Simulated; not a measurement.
# How long does CCSD(T) take for C5H2F4O?

C5H2F4O (SMILES Fc1occc1C(F)(F)F) has 12 atoms, and is taken here as neutral and with spin multiplicity 1. A run at the CCSD(T)/def2-SVP level (150 basis functions) finished in 2.0 min, on 2 threads of an Intel Xeon at 2.7 GHz. Every run below took under five minutes.

Neighbour distances: C–F 1.30 to 1.35 Å, C–O 1.33 to 1.37 Å, C–C 1.36 to 1.48 Å, C–H 1.09 Å. Single points, computed with an electronic-structure code. Hardware for each run: 2 threads of an Intel Xeon at 2.7 GHz.

| Method | Basis | Energy (hartree) | Correlation energy (hartree) | Wall time | Notes |
| --- | --- | --- | --- | --- | --- |
| MP2 | def2-TZVPP (338 functions) | −665.35951 | −1.98918 | 36 s | 10 frozen orbitals |
| CCSD(T) | def2-SVP (150 functions) | −664.19333 | −1.62506 | 2.0 min | 10 frozen orbitals |

No cost ratio is given, since the runs differ in settings.

Another geometry was used too. Neighbour distances: C–F 1.32 to 1.34 Å, C–O 1.33 to 1.35 Å, C–C 1.36 to 1.49 Å, C–H 1.07 Å. Single point, computed with an electronic-structure code. Settings: def2-SVP (150 functions); no search from other starts. r²SCAN-D4 took 5.1 s on 2 threads of an Intel Xeon at 2.7 GHz. Result: energy −665.49554 hartree, HOMO–LUMO gap 5.21 eV.

The CCSD(T)/def2-SVP run was launched with `dft run input.yaml --threads 2 --pin off --max-ram 5220MiB --events-out events.jsonl --progress --plain --runs-dir runs`.

Times are wall-clock times, each measured once on a shared host, where other jobs can slow it. The program was a development build of December 2026, and later builds may differ in speed. Unless noted, its times include a search for a lower state from other starts. Results belong to these settings; their convergence is not shown here.
